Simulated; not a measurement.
# CH8Al2Si at 2 levels of theory: results, times and hardware

CH8Al2Si has 12 atoms, and is taken here as neutral and with spin multiplicity 1. A run at the r²SCAN-D4/def2-SVP level (108 basis functions) took 1.3 s, on 2 threads of an Intel Xeon 6975P-C (Granite Rapids). Every run below took under ten seconds.

Neighbour distances include: Al–Si 2.48 Å, Al–Al 2.61 Å, Al–C 1.99 to 2.01 Å, Si–H 1.48 Å. Single points, computed with an electronic-structure code. Each run used 2 threads of an Intel Xeon 6975P-C (Granite Rapids).

| Method | Basis | Energy (hartree) | HOMO–LUMO gap (eV) | Wall time | Notes |
| --- | --- | --- | --- | --- | --- |
| r²SCAN-D4 | def2-SVP (108 functions) | −816.82968 | 2.49 | 1.3 s | no search from other starts |
| HF | STO-3G (40 functions) | −805.60173 | – | 0.14 s |  |

No ratio is drawn from the two times, since the runs differ in settings.

The r²SCAN-D4/def2-SVP run was launched with `dft run input.yaml --threads 2 --pin off --max-ram 4350MiB --events-out events.jsonl --progress --plain --runs-dir runs`.

Each time is the wall time of a single run on a shared host, where other jobs can slow it. The times of the program are those of a development build of December 2026. Unless noted, its times include a search for a lower state from other starts. The results hold for the settings shown, and need not be converged.
